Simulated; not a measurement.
C2H4Ge at 4 levels of theory: results, times and hardware

C2H4Ge has 7 atoms, and is taken here with a charge of +1 and with spin multiplicity 2. A run at the CCSD(T)/def2-TZVPP level (166 basis functions) finished in 88 s, on 4 threads of an Arm Neoverse V1, building on an earlier run. Every run below took under five minutes.

Neighbour distances: Ge–C 1.90 Å, C–C 1.21 Å, Ge–H 1.53 Å, C–H 1.06 Å. Single points, run with an electronic-structure code. Settings: unrestricted; no search from other starts; started from an earlier run. Each one ran with 4 threads of an Arm Neoverse V1.

Method     Basis                       Energy (hartree)  Correlation energy (hartree)  Wall time  Notes
PBE-D4     def2-TZVP (134 functions)   −2154.76654       –                             3.4 s
r²SCAN-D4  def2-TZVP (134 functions)   −2155.13008       –                             9.5 s
PBE0-D4    def2-TZVP (134 functions)   −2154.82297       –                             9.0 s
CCSD(T)    def2-TZVPP (166 functions)  −2153.60783       −0.55749                      88 s       11 frozen orbitals

No ratio to PBE-D4/def2-TZVP is drawn for r²SCAN-D4/def2-TZVP, PBE0-D4/def2-TZVP or CCSD(T)/def2-TZVPP, because of different settings or a start from an earlier run.

The CCSD(T)/def2-TZVPP run was launched with:
    dft run in.yaml --threads 4 --pin off --events-out ev --progress --plain --max-ram 3916MiB

Times are wall-clock times, each measured once on a shared host, where other jobs can slow it. The times of the program are those of a development build of December 2026. Results belong to these settings; their convergence is not shown here.
